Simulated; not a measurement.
# What PBE and CCSD(T) cost for CH4Ag

CH4Ag (SMILES C.[Ag+]) has 6 atoms, and is taken here with a charge of +1 and with spin multiplicity 1. A run at the CCSD(T)/def2-TZVPPD level (161 basis functions) took 71 s, on 2 threads of an Arm Neoverse N1. Every run below took under five minutes.

Neighbour distances: C–H 1.09 to 1.11 Å. No bond of normal length joins Ag and CH4, which come within 2.72 Å. Single points, computed with an electronic-structure code. Settings: def2-TZVPPD (161 functions); core potential. Hardware for each run: 2 threads of an Arm Neoverse N1.
- PBE-D4: 2.4 s; energy −187.17401 hartree
- r²SCAN-D4: 4.7 s; energy −187.24622 hartree
- B3LYP-D4: 3.6 s; energy −187.29407 hartree
- PBE0-D4: 2.7 s; energy −187.17587 hartree, HOMO–LUMO gap 6.02 eV
- ωB97M-V: 11 s; energy −187.13713 hartree
- CCSD(T) (1 frozen orbital): 71 s; energy −186.93987 hartree, correlation energy −0.83603 hartree

With matching settings and hardware, r²SCAN-D4 took about 1.9 times as long as PBE-D4, ωB97M-V about 4.4 times and CCSD(T) about 29 times.

The CCSD(T) run was launched with `dft run in.yaml --threads 2 --pin off --events-out ev --progress --plain --max-ram 5222MiB`.

Each time is the wall time of a single run on a host shared with other jobs, which makes it rough. The program was a development build of December 2026, and later builds may differ in speed. Unless noted, its times include a search for a lower state from other starts. Results belong to these settings; their convergence is not shown here.
